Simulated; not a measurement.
# What HF and r²SCAN cost for C2H4FNaZn

C2H4FNaZn has 9 atoms, and is taken here as neutral and with spin multiplicity 1. A run at the r²SCAN-D4/def2-SVP level (108 basis functions) needed 3.6 s, on 2 threads of an Intel Xeon at 2.7 GHz. Every run below took under ten seconds.

Neighbour distances include: Na–Zn 2.76 Å, Zn–F 2.09 Å, Zn–C 2.04 Å, Na–F 1.84 Å. Single points, computed with an electronic-structure code. Each run used 2 threads of an Intel Xeon at 2.7 GHz.

| Method | Basis | Energy (hartree) | Wall time | Notes |
| --- | --- | --- | --- | --- |
| r²SCAN-D4 | def2-SVP (108 functions) | −2119.54559 | 3.6 s | no search from other starts |
| HF | STO-3G (46 functions) | −2092.27835 | 3.9 s |  |

No ratio is drawn from the two times, since the runs differ in settings.

The r²SCAN-D4/def2-SVP run was launched with `dft run input.yaml --threads 2 --pin off --max-ram 4350MiB --events-out events.jsonl --progress --plain --runs-dir runs`.

Each time is the wall time of a single run on a shared host, where other jobs can slow it. The program was a development build of December 2026, and later builds may differ in speed. Unless noted, its times include a search for a lower state from other starts. Results belong to these settings; their convergence is not shown here.
